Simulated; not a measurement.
# BeBHS: results and run times by method

BeBHS has 4 atoms, and is taken here as neutral and with spin multiplicity 1. A run at the r²SCAN-D4/def2-SVP level (46 basis functions) finished in 2.2 s, on 1 thread of an Intel Xeon at 2.5 GHz (Skylake/Cascade Lake). Every run below took under ten seconds.

Neighbour distances: B–S 1.61 Å, Be–S 2.06 Å, B–H 1.14 Å. Single points, run with an electronic-structure code. Each one ran with 1 thread of an Intel Xeon at 2.5 GHz (Skylake/Cascade Lake).
- r²SCAN-D4 (def2-SVP, 46 functions; no search from other starts): 2.2 s; energy −438.06969 hartree
- HF (STO-3G, 20 functions): 0.39 s; energy −432.44990 hartree

No ratio is drawn from the two times, since the runs differ in settings.

The r²SCAN-D4/def2-SVP run was launched with `dft run input.yaml --threads 1 --pin off --max-ram 2610MiB --events-out events.jsonl --progress --plain --runs-dir runs`.

Times are wall-clock times, each measured once on a shared host, where other jobs can slow it. The program was a development build of December 2026, and later builds may differ in speed. Unless noted, its times include a search for a lower state from other starts. The results hold for the settings shown, and need not be converged.
